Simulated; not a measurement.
# Timings for C3H12Si3: MP2 and CCSD(T)

C3H12Si3 has 18 atoms, and is taken here as neutral and with spin multiplicity 1. A run at the CCSD(T)/def2-SVP level (156 basis functions) took 35 s, on 2 threads of an Intel Xeon at 2.7 GHz.

Neighbour distances include: Si–Si 2.35 to 2.64 Å, Si–C 1.91 to 1.93 Å, C–C 1.53 Å, Si–H 1.51 Å. Single points, computed with an electronic-structure code. Each run used 2 threads of an Intel Xeon at 2.7 GHz.
- MP2 (def2-TZVPP, 387 functions; 18 frozen orbitals): 22 s; energy −988.35187 hartree, correlation energy −0.89826 hartree
- CCSD(T) (def2-SVP, 156 functions; 18 frozen orbitals): 35 s; energy −987.86437 hartree, correlation energy −0.84572 hartree

No ratio is drawn from the two times, since the runs differ in settings.

The CCSD(T)/def2-SVP run was launched with `dft run input.yaml --threads 2 --pin off --max-ram 5220MiB --events-out events.jsonl --progress --plain --runs-dir runs`.

Each time is the wall time of a single run on a host shared with other jobs, which makes it rough. The times of the program are those of a development build of December 2026. Unless noted, its times include a search for a lower state from other starts. Results belong to these settings; their convergence is not shown here.
